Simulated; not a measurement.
# Timings for C3H9ClHf: MP2 and CCSD(T)

C3H9ClHf has 14 atoms, and is taken here as neutral and with spin multiplicity 1. A run at the CCSD(T)/def2-SVP level (137 basis functions) finished in 67 s, on 2 threads of an Arm Neoverse V1. Every run below took under five minutes.

Neighbour distances include: Hf–Cl 2.58 Å, Hf–C 2.23 Å, C–Cl 1.97 Å, C–C 1.50 Å. Single points, run with an electronic-structure code. Settings: core potential. Hardware for each run: 2 threads of an Arm Neoverse V1.
- MP2 (def2-TZVPP, 317 functions; 8 frozen orbitals): 22 s; energy −626.88506 hartree, correlation energy −1.04669 hartree
- CCSD(T) (def2-SVP, 137 functions; 8 frozen orbitals): 67 s; energy −626.41768 hartree, correlation energy −0.88879 hartree

No cost ratio is given, since the runs differ in settings.

The CCSD(T)/def2-SVP run was launched with `dft run input.yaml --threads 2 --pin off --max-ram 6090MiB --events-out events.jsonl --progress --plain --runs-dir runs`.

Times are wall-clock times, each measured once on a shared host, where other jobs can slow it. The program was a development build of December 2026, and later builds may differ in speed. Unless noted, its times include a search for a lower state from other starts. Results belong to these settings; their convergence is not shown here.
